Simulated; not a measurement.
# Zr7AlO15: results and run times by method

The system is a supercell of composition Zr7AlO15 with a charge of −1 per cell. A run at the HSE06 level (23 atoms, 1×1×1 shifted k mesh) needed 21 s, on 8 threads of an Arm Neoverse N1, building on an earlier run. Every run below took under a minute.

Cell: 23 atoms, edges of 7.358 Å, angles of 121°, 121° and 88.2°, 12.05 Å³ per atom. Single points with forces, run with an electronic-structure code. Settings: a 1×1×1 shifted k mesh; no spin polarisation. Each one ran with 8 threads of an Arm Neoverse N1.

| Method | Basis | Gap (eV) | Largest force (eV/Å) | Wall time | Notes |
| --- | --- | --- | --- | --- | --- |
| PBE | PAW (an earlier set), 550 eV | 1.38 | 0.012 | 3.4 s |  |
| r²SCAN | PAW (an earlier set), 500 eV | 1.59 | 0.201 | 4.8 s |  |
| HSE06 | PAW (an earlier set), 420 eV | 2.33 | 0.223 | 21 s | started from an earlier run; also populations and analysis of states |

No ratio to PBE is drawn for r²SCAN or HSE06, since the runs differ in settings. At one k point in this cell, the results of HSE06 may be off.

The HSE06 run was launched with `dft run input.yaml --threads 8 --pin off --max-ram 18841MiB --backend cpu --events-out ev --progress --plain --runs-dir out`.

Each time is the wall time of a single run on a shared host, where other jobs can slow it. The times of the program are those of a development build of December 2026. Gaps lie between the cell's highest filled and lowest empty level on the k mesh. The 1×1×1 mesh is coarse, and a denser one would cost more. Results belong to these settings; their convergence is not shown here.
